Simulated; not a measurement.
# Cd2SeS: results and run times by method

The system is a periodic cell of composition Cd2SeS. A run at the r²SCAN level (96 atoms, 1×1×1 shifted k mesh) took 17 s, on one NVIDIA GB300 GPU and 8 threads of an Arm Neoverse V2.

Cell: 96 atoms, space group P1, edges of 12.632, 14.589 and 13.730 Å, angles of 90°, 26.36 Å³ per atom. Single point with forces, populations and analysis of states, computed with an electronic-structure code. Settings: plane waves to 500 eV with PAW; a 1×1×1 shifted k mesh; no spin polarisation; symmetry off. r²SCAN took 17 s on one NVIDIA GB300 GPU and 8 threads of an Arm Neoverse V2. Result: gap 2.25 eV, largest force 0.025 eV/Å.

Starting cell: 96 atoms, space group P1, edges of 12.639, 14.594 and 13.731 Å, angles of 90°, 26.38 Å³ per atom. Relaxation of the atoms and part of the cell, computed with an electronic-structure code. Further output: populations. Settings: plane waves to 420 eV with PAW; a 1×1×1 shifted k mesh; no spin polarisation; symmetry off. PBEsol took 19 s on one NVIDIA GB300 GPU and 8 threads of an Arm Neoverse V2. Result: relaxed volume 26.36 Å³/atom, gap 1.74 eV.

The r²SCAN run was launched with `dft run in.yaml --threads 8 --pin off --max-ram 118750MiB --runs-dir r --events-out ev --progress --plain --backend cuda --devices 0,`.

Times are wall-clock times, each measured once on a shared host, where other jobs can slow it. Other jobs may have used the GPU too. The program was a development build of December 2026, and later builds may differ in speed. Gaps are read on the k mesh, which can miss the band edges. Results belong to these settings; their convergence is not shown here.
